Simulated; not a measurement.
Timings for C2H2F2OTi: LDA, CCSD(T) and more

C2H2F2OTi (SMILES C#[C][Ti]([OH])([F])[F]) has 8 atoms, and is taken here as neutral and with spin multiplicity 1. A run at the CCSD(T)/def2-TZVPP level (247 basis functions) needed 5.1 min, on 4 threads of an Arm Neoverse V2.

Neighbour distances include: Ti–F 1.75 Å, Ti–O 1.76 Å, Ti–C 2.02 Å, C–C 1.21 Å. Single points, computed with an electronic-structure code. Hardware for each run: 4 threads of an Arm Neoverse V2.

Method     Basis                         Energy (hartree)  Correlation energy (hartree)  HOMO–LUMO gap (eV)  Dipole (D)  Wall time  Notes
LDA        def2-TZVPP (247 functions)    −1197.56563       –                             3.50                –           1.5 s
BLYP-D4    def2-TZVPP (247 functions)    −1202.11416       –                             3.47                –           2.9 s
B97M-V     def2-TZVPP (247 functions)    −1201.79434       –                             3.85                –           11 s
r²SCAN-D4  def2-TZVPP (247 functions)    −1201.91733       –                             3.87                2.35        5.5 s      also forces
HF         ANO-RCC-VTZP (237 functions)  −1203.95832       –                             –                   –           85 s
HSE06-D4   def2-TZVPP (247 functions)    −1201.50086       –                             4.91                –           3.8 s
PBE0-D4    def2-TZVPP (247 functions)    −1201.52477       –                             5.70                –           3.5 s
ωB97X-V    def2-TZVPP (247 functions)    −1201.84402       –                             10.27               –           8.5 s
B2PLYP     def2-TZVPP (247 functions)    −1201.72109       –                             –                   –           7.0 s      10 frozen orbitals
MP2        def2-QZVPP (438 functions)    −1200.95559       −1.58912                      –                   –           19 s       10 frozen orbitals
RPA@PBE    def2-TZVPP (247 functions)    −1201.44686       −2.24353                      –                   –           8.5 s      10 frozen orbitals
CCSD(T)    def2-TZVPP (247 functions)    −1200.87516       −1.53923                      –                   –           5.1 min    10 frozen orbitals

With matching settings and hardware, B2PLYP/def2-TZVPP took about 4.7 times as long as LDA/def2-TZVPP, RPA@PBE/def2-TZVPP about 5.7 times and CCSD(T)/def2-TZVPP about 210 times. No ratio to LDA/def2-TZVPP is drawn for r²SCAN-D4/def2-TZVPP or MP2/def2-QZVPP, since the runs differ in settings.

The CCSD(T)/def2-TZVPP run was launched with:
    dft run in.yaml --threads 4 --pin off --events-out ev --progress --plain --max-ram 10444MiB

Each time is the wall time of a single run on a shared host, where other jobs can slow it. The program was a development build of December 2026, and later builds may differ in speed. Unless noted, its times include a search for a lower state from other starts. The results hold for the settings shown, and need not be converged.
